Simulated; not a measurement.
# How long does HSE06 take for CH4AlFO?

CH4AlFO has 8 atoms, and is taken here as neutral and with spin multiplicity 3, which need not be its ground state. A run at the HSE06/x2c-TZVPPall level (191 basis functions) needed 3.4 s, on 2 threads of an AMD EPYC 9B45 (Zen 5). Every run below took under ten seconds.

Neighbour distances include: Al–F 1.66 Å, Al–O 1.94 Å, Al–C 1.93 Å, C–O 1.53 Å. Single point, computed with an electronic-structure code. Settings: x2c-TZVPPall (191 functions); unrestricted. HSE06 took 3.4 s on 2 threads of an AMD EPYC 9B45 (Zen 5). Result: energy −458.20500 hartree.

Another geometry was used too. Neighbour distances include: Al–F 1.65 Å, Al–O 1.84 Å, Al–C 1.99 Å, C–O 1.51 Å. Single point, computed with an electronic-structure code. Settings: def2-SVP (80 functions); unrestricted; no search from other starts. r²SCAN-D4 took 2.8 s on 2 threads of an Arm Neoverse V1. Result: energy −457.45853 hartree.

The HSE06/x2c-TZVPPall run was launched with `dft run in.yaml --threads 2 --pin off --events-out ev --progress --plain --max-ram 4352MiB`.

Each time is the wall time of a single run on a shared host, where other jobs can slow it. The program was a development build of December 2026, and later builds may differ in speed. Unless noted, its times include a search for a lower state from other starts. Results belong to these settings; their convergence is not shown here.
